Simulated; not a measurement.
# What PBE and CCSD(T) cost for BSi2NH6Cl2

BSi2NH6Cl2 has 12 atoms, and is taken here as neutral and with spin multiplicity 1. A run at the CCSD(T)/def2-TZVPP level (314 basis functions) took 4.7 s, on one NVIDIA H100 GPU and 4 threads of an AMD EPYC 7R13 (Zen 3).

Neighbour distances: B–Cl 1.76 Å, Si–N 1.77 Å, B–N 1.40 Å, Si–H 1.48 Å. The geometry need not be a minimum. Single points, computed with an electronic-structure code. Hardware for each run: one NVIDIA H100 GPU and 4 threads of an AMD EPYC 7R13 (Zen 3).

| Method | Basis | Energy (hartree) | Correlation energy (hartree) | HOMO–LUMO gap (eV) | Wall time | Notes |
| --- | --- | --- | --- | --- | --- | --- |
| LDA | def2-TZVPP (314 functions) | −1576.78098 | – | – | 2.3 s |  |
| PBE-D4 | def2-TZVPP (314 functions) | −1582.05376 | – | – | 2.6 s |  |
| B97M-V | def2-TZVPP (314 functions) | −1582.45803 | – | – | 3.0 s |  |
| r²SCAN-D4 | def2-TZVPP (314 functions) | −1582.68132 | – | – | 2.7 s |  |
| B3LYP-D4 | def2-TZVPP (314 functions) | −1582.94004 | – | – | 3.8 s |  |
| PBE0-D4 | def2-TZVPP (314 functions) | −1582.20002 | – | 7.77 | 3.9 s |  |
| ωB97M-V | def2-TZVPP (314 functions) | −1582.71636 | – | – | 3.6 s |  |
| PBE-QIDH | def2-TZVPP (314 functions) | −1581.84714 | – | – | 4.0 s | 22 frozen orbitals |
| MP2 | def2-QZVPP (574 functions) | −1580.80720 | −1.01450 | – | 4.0 s | 22 frozen orbitals |
| RPA@PBE | def2-TZVPP (314 functions) | −1581.27320 | −1.60968 | – | 4.7 s | 22 frozen orbitals |
| CCSD(T) | def2-TZVPP (314 functions) | −1580.79634 | −1.05112 | – | 4.7 s | 22 frozen orbitals |

No ratio to PBE-D4/def2-TZVPP is drawn for the higher levels, because of different settings or a GPU on a shared host.

The CCSD(T)/def2-TZVPP run was launched with `dft run in.yaml --threads 4 --pin off --events-out ev --progress --plain --max-ram 46080MiB --backend cuda --devices 0, --max-vram 37GiB`.

Times are wall-clock times, each measured once on a shared host, where other jobs can slow it. Other jobs may have used the GPU too. The program was a development build of December 2026, and later builds may differ in speed. Unless noted, its times include a search for a lower state from other starts. Results belong to these settings; their convergence is not shown here.
